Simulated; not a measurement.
# Ta7HO20 at 3 levels of theory: results, times and hardware

The system is a supercell of composition Ta7HO20 with a charge of −3 per cell. A run at the HSE06 level (28 atoms, 1×1×1 shifted k mesh) finished in 2.2 min, on 8 threads of an Arm Neoverse V1, building on an earlier run. Every run below took under five minutes.

Cell: 28 atoms, edges of 12.505, 6.727 and 13.272 Å, angles of 68.6°, 30.1° and 81.3°, 17.42 Å³ per atom. Single points with forces, run with an electronic-structure code. Settings: a 1×1×1 shifted k mesh; spin-polarised; total moment held. Each one ran with 8 threads of an Arm Neoverse V1.

| Method | Basis | Gap (eV) | Largest force (eV/Å) | Net moment (μB) | Wall time | Notes |
| --- | --- | --- | --- | --- | --- | --- |
| PBEsol | PAW (an earlier set), 550 eV | 0.27 | 0.017 | 1.00 | 14 s |  |
| r²SCAN | PAW (an earlier set), 500 eV | 0.60 | 0.665 | 1.00 | 19 s |  |
| HSE06 | PAW (an earlier set), 420 eV | 1.72 | 1.255 | 1.00 | 2.2 min | started from an earlier run; also populations, field gradients and analysis of states |

No ratio to PBEsol is drawn for r²SCAN or HSE06, since the runs differ in settings.

The HSE06 run was launched with `dft run input.yaml --threads 8 --pin off --max-ram 19783MiB --backend cpu --events-out ev --progress --plain --runs-dir out`.

Times are wall-clock times, each measured once on a host shared with other jobs, which makes it rough. The times of the program are those of a development build of December 2026. With spin, its times can include a search for a lower state. Gaps lie between the cell's highest filled and lowest empty level on the k mesh. The 1×1×1 mesh is coarse, and a denser one would cost more. The results hold for the settings shown, and need not be converged.
